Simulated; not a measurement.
# The cost of calculations on Si16C15As

The system is a supercell of composition Si16C15As. A run at the HSE06 level (32 atoms, 1×1×1 shifted k mesh) finished in 14 s, on 8 threads of an Intel Xeon 6975P-C (Granite Rapids), building on an earlier run. Every run below took under a minute.

Cell: 32 atoms, edges of 7.586 Å, angles of 109.5°, 10.50 Å³ per atom. Single points with forces, run with an electronic-structure code. Settings: a 1×1×1 shifted k mesh; spin-polarised; total moment held. Each run used 8 threads of an Intel Xeon 6975P-C (Granite Rapids).

| Method | Basis | Gap (eV) | Largest force (eV/Å) | Net moment (μB) | Wall time | Notes |
| --- | --- | --- | --- | --- | --- | --- |
| PBE | PAW (an earlier set), 550 eV | 0.79 | 0.006 | 1.00 | 2.3 s |  |
| r²SCAN | PAW (an earlier set), 500 eV | 1.28 | 0.169 | 1.00 | 3.6 s |  |
| HSE06 | PAW (an earlier set), 420 eV | – | 0.088 | – | 14 s | started from an earlier run; also populations, field gradients and analysis of states |

No ratio to PBE is drawn for r²SCAN or HSE06, since the runs differ in settings. At one k point in this cell, the results of HSE06 may be off.

The HSE06 run was launched with `dft run input.yaml --threads 8 --pin off --max-ram 18841MiB --backend cpu --events-out ev --progress --plain --runs-dir out`.

Each time is the wall time of a single run on a host shared with other jobs, which makes it rough. The program was a development build of December 2026, and later builds may differ in speed. With spin, its times can include a search for a lower state. Gaps lie between the cell's highest filled and lowest empty level on the k mesh. The 1×1×1 mesh is coarse, and a denser one would cost more. The results hold for the settings shown, and need not be converged.
